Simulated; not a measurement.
# What HF and r²SCAN cost for C6H5ClO2

C6H5ClO2 (SMILES O=CCC1=C(O)C(Cl)=C1) has 14 atoms, and is taken here as neutral and with spin multiplicity 1. A run at the r²SCAN-D4/def2-SVP level (155 basis functions) needed 6.9 s, on 2 threads of an Intel Xeon at 2.5 GHz (Skylake/Cascade Lake). Every run below took under ten seconds.

Neighbour distances include: C–Cl 1.68 Å, C–O 1.20 to 1.32 Å, C–C 1.33 to 1.56 Å, O–H 0.98 Å. Single points, run with an electronic-structure code. Each one ran with 2 threads of an Intel Xeon at 2.5 GHz (Skylake/Cascade Lake).

| Method | Basis | Energy (hartree) | HOMO–LUMO gap (eV) | Wall time | Notes |
| --- | --- | --- | --- | --- | --- |
| r²SCAN-D4 | def2-SVP (155 functions) | −841.49241 | 1.71 | 6.9 s | no search from other starts |
| HF | STO-3G (54 functions) | −829.41004 | – | 1.2 s |  |

No ratio is drawn from the two times, since the runs differ in settings.

The r²SCAN-D4/def2-SVP run was launched with `dft run input.yaml --threads 2 --pin off --max-ram 5220MiB --events-out events.jsonl --progress --plain --runs-dir runs`.

Times are wall-clock times, each measured once on a shared host, where other jobs can slow it. The times of the program are those of a development build of December 2026. Unless noted, its times include a search for a lower state from other starts. The results hold for the settings shown, and need not be converged.
